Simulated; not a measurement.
# How long does CCSD(T) take for C2H7Cl2NSi?

C2H7Cl2NSi has 13 atoms, and is taken here as neutral and with spin multiplicity 1. A run at the CCSD(T)/def2-TZVPP level (317 basis functions) needed 12 s, on one NVIDIA H100 GPU and 2 threads of an AMD EPYC 7R13 (Zen 3). Every run below took under five minutes.

Neighbour distances include: Si–Cl 2.08 to 2.09 Å, Si–N 1.84 Å, C–N 1.45 Å, Si–H 1.61 Å. The geometry comes from a search for a transition state. Single points, run with an electronic-structure code.

| Method | Basis | Energy (hartree) | Correlation energy (hartree) | HOMO–LUMO gap (eV) | Wall time | Hardware | Notes |
| --- | --- | --- | --- | --- | --- | --- | --- |
| BLYP-D4 | def2-TZVPP (317 functions) | −1345.13907 | – | – | 4.6 s | 2 threads, AMD EPYC 7R13 (Zen 3) |  |
| PBE-D4 | def2-TZVPP (317 functions) | −1344.50131 | – | – | 4.6 s | 2 threads, AMD EPYC 7R13 (Zen 3) |  |
| B97M-V | def2-TZVPP (317 functions) | −1344.86722 | – | – | 18 s | 2 threads, AMD EPYC 7R13 (Zen 3) |  |
| r²SCAN-D4 | def2-TZVPP (317 functions) | −1345.02510 | – | – | 10 s | 2 threads, AMD EPYC 7R13 (Zen 3) |  |
| HF | STO-3G (49 functions) | −1327.37546 | – | – | 0.40 s | 2 threads, AMD EPYC 7R13 (Zen 3) |  |
| B3LYP-D4 | def2-TZVPP (317 functions) | −1345.25797 | – | – | 8.0 s | 2 threads, AMD EPYC 7R13 (Zen 3) |  |
| PBE0-D4 | def2-TZVPP (317 functions) | −1344.61037 | – | 4.92 | 9.0 s | 2 threads, AMD EPYC 7R13 (Zen 3) |  |
| ωB97M-V | def2-TZVPP (317 functions) | −1345.04915 | – | – | 20 s | 2 threads, AMD EPYC 7R13 (Zen 3) |  |
| PBE-QIDH | def2-TZVPP (317 functions) | −1344.32627 | – | – | 18 s | 2 threads, AMD EPYC 7R13 (Zen 3) | 18 frozen orbitals |
| MP2 | def2-QZVPP (591 functions) | −1343.49183 | −1.18083 | – | 9.0 s | 1 × NVIDIA H100 + 2 threads, AMD EPYC 7R13 (Zen 3) | 18 frozen orbitals |
| RPA@PBE | def2-TZVPP (317 functions) | −1343.99470 | −1.79809 | – | 13 s | 2 threads, AMD EPYC 7R13 (Zen 3) | 18 frozen orbitals |
| CCSD(T) | def2-TZVPP (317 functions) | −1343.47613 | −1.20628 | – | 12 s | 1 × NVIDIA H100 + 2 threads, AMD EPYC 7R13 (Zen 3) | 18 frozen orbitals |

With matching settings and hardware, ωB97M-V/def2-TZVPP took about 4.3 times as long as PBE-D4/def2-TZVPP, PBE-QIDH/def2-TZVPP about 4.0 times and RPA@PBE/def2-TZVPP about 2.9 times. No ratio to PBE-D4/def2-TZVPP is drawn for MP2/def2-QZVPP or CCSD(T)/def2-TZVPP, since the runs differ in hardware or settings.

Neighbour distances at the start include: Si–Cl 2.08 to 2.10 Å, Si–N 1.72 Å, C–N 1.42 to 1.43 Å, Si–H 1.52 Å. Geometry optimisation, run with an electronic-structure code. Settings: def2-TZVP (246 functions). PBE0-D4 took 70 s on one NVIDIA H100 GPU and 2 threads of an AMD EPYC 7R13 (Zen 3). Result: energy −1344.71030 hartree, dipole 2.51 D.

The CCSD(T)/def2-TZVPP run was launched with `dft run in.yaml --threads 2 --pin off --events-out ev --progress --plain --max-ram 31744MiB --backend cuda --devices 0, --max-vram 18GiB`.

Times are wall-clock times, each measured once on a host shared with other jobs, which makes it rough. Other jobs may have used the GPU too. The program was a development build of December 2026, and later builds may differ in speed. Unless noted, its times include a search for a lower state from other starts. The results hold for the settings shown, and need not be converged.
